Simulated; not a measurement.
# How long does PBE0 take for C47H27F3O?

C47H27F3O has 78 atoms, and is taken here with a charge of −1 and with spin multiplicity 2. A run at the PBE0-D4/def2-SVP level (849 basis functions) took 29 s, on one NVIDIA H100 GPU and 5 threads of an AMD EPYC 7R13 (Zen 3). Every run below took under a minute.

Neighbour distances: C–F 1.31 to 1.35 Å, C–O 1.35 to 1.41 Å, C–C 1.23 to 1.48 Å, C–H 1.09 to 1.11 Å. Single points, run with an electronic-structure code. Settings: def2-SVP (849 functions); unrestricted; no search from other starts; density fitting. Hardware for each run: one NVIDIA H100 GPU and 5 threads of an AMD EPYC 7R13 (Zen 3).

| Method | Energy (hartree) | Wall time | Notes |
| --- | --- | --- | --- |
| PBE-D4 | −2177.76447 | 17 s | started from an earlier run |
| PBE0-D4 | −2177.87313 | 29 s |  |

No ratio is drawn from the two times, since the runs differ in settings.

The PBE0-D4 run was launched with `dft run in.yaml --threads 5 --pin off --events-out ev --progress --plain --max-ram 66560MiB --backend cuda --devices 0, --max-vram 37GiB`.

Each time is the wall time of a single run on a host shared with other jobs, which makes it rough. Other jobs may have used the GPU too. The times of the program are those of a development build of December 2026. Results belong to these settings; their convergence is not shown here.
